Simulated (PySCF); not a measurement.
# What ωB97X-D and PBE0 cost for C7H15OPSi

C7H15OPSi (SMILES CC(=O)CP(C[SiH3])C1CC1) has 25 atoms, and is taken here as neutral and with spin multiplicity 1. An NMR calculation at the PBE0/pcSseg-1 level (259 basis functions) needed 64 s in PySCF, on 1 thread of an Arm Neoverse V2. Every run below took under five minutes.

Neighbour distances include: C–P 1.83 to 1.87 Å, Si–C 1.89 Å, C–O 1.21 Å, C–C 1.49 to 1.51 Å. NMR calculations, computed with PySCF 2.14.0 (with in-house routines). Settings: pcSseg-1 (259 functions); density fitting. Each run used 1 thread of an Arm Neoverse V2.
- PBE0 (continuum solvent, methanol): 64 s; mean C shielding 137.1 ppm, mean H shielding 29.32 ppm, HOMO–LUMO gap 6.30 eV
- ωB97X-D: 84 s; mean C shielding 138.1 ppm, mean H shielding 29.60 ppm, HOMO–LUMO gap 10.09 eV

No cost ratio is given, since the runs differ in settings.

Times are wall-clock times, each measured once on a shared host, where other jobs can slow it. The results hold for the settings shown, and need not be converged.
